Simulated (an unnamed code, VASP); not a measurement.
# The cost of calculations on Si18CN24

The system is a supercell of composition Si18CN24. A run at the HSE06 level (43 atoms, 1×1×1 shifted k mesh) needed 7.1 s in the unnamed code, on one NVIDIA H100 GPU and 4 threads of an AMD EPYC 7R13 (Zen 3).

Cell: 43 atoms, edges of 7.663, 7.663 and 8.778 Å, angles of 90°, 90° and 120°, 10.38 Å³ per atom. Single points with forces, run with the unnamed code. Settings: no spin polarisation. Hardware for each run: one NVIDIA H100 GPU and 4 threads of an AMD EPYC 7R13 (Zen 3).

| Method | Basis | k mesh | Gap (eV) | Largest force (eV/Å) | Wall time |
| --- | --- | --- | --- | --- | --- |
| PBE | PAW (an earlier set), 420 eV | 2×2×2 shifted | 2.10 | 0.188 | 2.4 s |
| r²SCAN | PAW (an earlier set), 500 eV | 1×1×1 shifted | 2.65 | 0.204 | 2.7 s |
| HSE06 | PAW (an earlier set), 420 eV | 1×1×1 shifted | 3.71 | 0.278 | 7.1 s |

No ratio to PBE is drawn for r²SCAN or HSE06, since the runs differ in settings.

Cell: 43 atoms, edges of 7.663, 7.663 and 8.778 Å, angles of 90°, 90° and 120°, 10.38 Å³ per atom. Its atoms' positions may differ from those above. Single points with forces and stress, computed with VASP 6.6.1. Settings: a 1×1×1 shifted k mesh; no spin polarisation; symmetry off. Each one ran with 1 MPI rank on an Intel Xeon.

| Method | Basis | Gap (eV) | Pressure (GPa) | Largest force (eV/Å) | Notes |
| --- | --- | --- | --- | --- | --- |
| PBE | PAW (C, N, Si), 520 eV | 2.21 | 1.4 | 0.044 |  |
| r²SCAN | PAW (C, N, Si), 580 eV | 2.64 | −4.0 | 0.226 |  |
| HSE06 | PAW (C, N, Si), 520 eV | 3.73 | −5.7 | 0.262 | PRECFOCK = Fast |

The gap is 1.52 eV wider with HSE06 than with PBE.

Each step of the HSE06 (VASP) run was launched with `mpirun -np 1 vasp_std > vasp.out`.

Each time is the wall time of a single run on a host shared with other jobs, which makes it rough. Other jobs may have used the GPU too. The unnamed code was a development build of December 2026, and later builds may differ in speed. Gaps lie between the cell's highest filled and lowest empty level on the k mesh. The 1×1×1 mesh is coarse, and a denser one would cost more. Results belong to these settings; their convergence is not shown here.
